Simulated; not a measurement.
# Timings for C16H10: PBE, B3LYP and more

C16H10 has 26 atoms, and is taken here with a charge of +2 and with spin multiplicity 1. A run at the B3LYP/def2-TZVP level (556 basis functions) finished in 38 s, on 4 threads of an Intel Xeon Platinum 8488C (Sapphire Rapids). Every run below took under five minutes.

Neighbour distances: C–C 1.40 to 1.44 Å, C–H 1.09 Å. Single points, run with an electronic-structure code. Settings: def2-TZVP (556 functions). Each run used 4 threads of an Intel Xeon Platinum 8488C (Sapphire Rapids).

| Method | Energy (hartree) | Wall time |
| --- | --- | --- |
| LDA | −609.65858 | 19 s |
| PBE | −614.50960 | 30 s |
| r²SCAN | −614.94612 | 43 s |
| HF | −611.33178 | 45 s |
| B3LYP | −615.29825 | 38 s |
| PBE0 | −614.55493 | 46 s |
| ωB97X-V | −615.10720 | 79 s |

On like hardware and at like settings, r²SCAN took about 1.4 times as long as PBE, and PBE0 about 1.5 times.

The B3LYP run was launched with `dft run input.yaml --threads 4 --pin off --max-ram 10240MiB --backend cpu --events-out ev --progress --plain --runs-dir out`.

Times are wall-clock times, each measured once on a host shared with other jobs, which makes it rough. The program was a development build of December 2026, and later builds may differ in speed. Unless noted, its times include a search for a lower state from other starts. Results belong to these settings; their convergence is not shown here.
